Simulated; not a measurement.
# TiN3H6Br at 11 levels of theory: results, times and hardware

TiN3H6Br (SMILES [NH2][Ti]([NH2])([NH2])[Br]) has 11 atoms, and is taken here as neutral and with spin multiplicity 1. A run at the CCSD(T)/def2-SVP level (135 basis functions) finished in 36 s, on 4 threads of an Arm Neoverse V1. Every run below took under a minute.

Neighbour distances: Ti–Br 2.40 Å, Ti–N 1.87 Å, N–H 1.01 Å. Single points, computed with an electronic-structure code. Each one ran with 4 threads of an Arm Neoverse V1.

| Method | Basis | Energy (hartree) | Correlation energy (hartree) | HOMO–LUMO gap (eV) | Dipole (D) | Wall time | Notes |
| --- | --- | --- | --- | --- | --- | --- | --- |
| LDA | def2-TZVPP (289 functions) | −3584.80234 | – | 3.82 | – | 2.6 s |  |
| revPBE-D4 | def2-TZVPP (289 functions) | −3591.41060 | – | 3.87 | – | 4.3 s |  |
| B97M-V | def2-TZVPP (289 functions) | −3591.04503 | – | 4.30 | – | 20 s |  |
| r²SCAN-D4 | def2-TZVPP (289 functions) | −3591.62446 | – | 4.25 | 3.24 | 10 s | also forces |
| BHLYP-D4 | def2-TZVPP (289 functions) | −3591.59870 | – | 8.44 | – | 8.0 s |  |
| HSE06-D4 | def2-TZVPP (289 functions) | −3591.04394 | – | 5.35 | – | 8.0 s |  |
| PBE0-D4 | def2-TZVPP (289 functions) | −3591.05675 | – | 6.13 | – | 7.5 s |  |
| B2PLYP | def2-TZVPP (289 functions) | −3591.07177 | – | – | – | 16 s | 17 frozen orbitals |
| MP2 | def2-TZVPP (289 functions) | −3589.26618 | −1.37059 | – | – | 8.0 s | 17 frozen orbitals |
| RPA@PBE | def2-TZVPP (289 functions) | −3589.90635 | −2.12176 | – | – | 13 s | 17 frozen orbitals |
| CCSD(T) | def2-SVP (135 functions) | −3588.38534 | −1.13697 | – | – | 36 s | 17 frozen orbitals |

On like hardware and at like settings, B2PLYP/def2-TZVPP took about 6.1 times as long as LDA/def2-TZVPP, MP2/def2-TZVPP about 3.1 times and RPA@PBE/def2-TZVPP about 4.8 times. No ratio to LDA/def2-TZVPP is drawn for r²SCAN-D4/def2-TZVPP or CCSD(T)/def2-SVP, since the runs differ in settings.

The CCSD(T)/def2-SVP run was launched with `dft run in.yaml --threads 4 --pin off --events-out ev --progress --plain --max-ram 11315MiB`.

Times are wall-clock times, each measured once on a shared host, where other jobs can slow it. The program was a development build of December 2026, and later builds may differ in speed. Unless noted, its times include a search for a lower state from other starts. Results belong to these settings; their convergence is not shown here.
